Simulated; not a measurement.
# Timings for C2H6SeSi2: PBE and RPA@PBE0

C2H6SeSi2 (SMILES C1=C[SiH2][Se][SiH2]1) has 11 atoms, and is taken here as neutral and with spin multiplicity 1. A run at the RPA@PBE0/cc-pVQZ level (476 basis functions) finished in 32 s, on 4 threads of an Arm Neoverse V2.

Neighbour distances include: Si–Se 2.29 Å, Si–C 1.89 Å, C–C 1.33 Å, Si–H 1.46 Å. Single points, computed with an electronic-structure code. Each one ran with 4 threads of an Arm Neoverse V2.

| Method | Basis | Energy (hartree) | Correlation energy (hartree) | HOMO–LUMO gap (eV) | Dipole (D) | Wall time | Notes |
| --- | --- | --- | --- | --- | --- | --- | --- |
| PBE | aug-cc-pVTZ (389 functions) | −3059.71872 | – | 3.67 | 2.03 | 46 s | also forces |
| RPA@PBE0 | cc-pVQZ (476 functions) | −3058.42029 | −1.35639 | – | – | 32 s | 21 frozen orbitals |

No ratio is drawn from the two times, since the runs differ in settings.

The RPA@PBE0/cc-pVQZ run was launched with `dft run input.yaml --threads 4 --pin off --max-ram 10800MiB --backend cpu --events-out ev --progress --plain --runs-dir out`.

Times are wall-clock times, each measured once on a shared host, where other jobs can slow it. The program was a development build of December 2026, and later builds may differ in speed. Unless noted, its times include a search for a lower state from other starts. Results belong to these settings; their convergence is not shown here.
